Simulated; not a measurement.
# The cost of calculations on C3H6BeLi

C3H6BeLi has 11 atoms, and is taken here as neutral and with spin multiplicity 2. A run at the r²SCAN-D4/def2-SVP level (90 basis functions) finished in 3.3 s, on 2 threads of an Arm Neoverse V1. Every run below took under ten seconds.

Neighbour distances include: C–C 1.33 to 1.50 Å, Be–C 1.77 Å, Li–C 2.25 Å, Li–Be 2.21 Å. Single points, computed with an electronic-structure code. Settings: unrestricted. Each run used 2 threads of an Arm Neoverse V1.
- r²SCAN-D4 (def2-SVP, 90 functions; no search from other starts): 3.3 s; energy −139.92624 hartree
- HF (STO-3G, 31 functions): 0.30 s; energy −137.41952 hartree

No cost ratio is given, since the runs differ in settings.

The r²SCAN-D4/def2-SVP run was launched with `dft run input.yaml --threads 2 --pin off --max-ram 4350MiB --events-out events.jsonl --progress --plain --runs-dir runs`.

Each time is the wall time of a single run on a shared host, where other jobs can slow it. The times of the program are those of a development build of December 2026. Unless noted, its times include a search for a lower state from other starts. The results hold for the settings shown, and need not be converged.
